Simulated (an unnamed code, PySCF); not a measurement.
How long does CCSD(T) take for C3H4Cl2OSi?

C3H4Cl2OSi has 11 atoms, and is taken here as neutral and with spin multiplicity 1. A run at the CCSD(T)/def2-SVP level (130 basis functions) needed 23 s in the unnamed code, on 2 threads of an Intel Xeon at 2.7 GHz.

Neighbour distances include: Si–Cl 2.05 Å, C–Cl 1.78 Å, Si–O 1.70 Å, Si–C 1.89 to 2.27 Å. Single points, computed with the unnamed code. Each run used 2 threads of an Intel Xeon at 2.7 GHz.

Method   Basis                       Energy (hartree)  Correlation energy (hartree)  Wall time  Notes
MP2      def2-TZVPP (306 functions)  −1400.08882       −1.20137                      14 s       19 frozen orbitals
CCSD(T)  def2-SVP (130 functions)    −1399.25736       −1.02014                      23 s       19 frozen orbitals

No cost ratio is given, since the runs differ in settings.

Another geometry was used too. Neighbour distances include: Si–Cl 1.99 Å, C–Cl 1.78 Å, Si–O 1.67 Å, Si–C 1.93 to 2.30 Å. NMR calculation with field gradients, run with PySCF 2.14.0 (with in-house routines). Settings: pcSseg-1 (160 functions); density fitting; PBE0. Result: mean C shielding 79.9 ppm, mean H shielding 26.69 ppm, HOMO–LUMO gap 6.67 eV.

Neighbour distances include: Si–Cl 1.99 Å, C–Cl 1.78 Å, Si–O 1.67 Å, Si–C 1.93 to 2.30 Å. Single point, computed with the unnamed code. Settings: def2-SVP (130 functions); no search from other starts. r²SCAN-D4 took 3.3 s on 2 threads of an Intel Xeon at 2.7 GHz. Result: energy −1401.16921 hartree.

The CCSD(T)/def2-SVP run was launched with:
    dft run input.yaml --threads 2 --pin off --max-ram 4350MiB --events-out events.jsonl --progress --plain --runs-dir runs

Times are wall-clock times, each measured once on a host shared with other jobs, which makes it rough. The unnamed code was a development build of December 2026, and later builds may differ in speed. Unless noted, its times include a search for a lower state from other starts. Results belong to these settings; their convergence is not shown here.
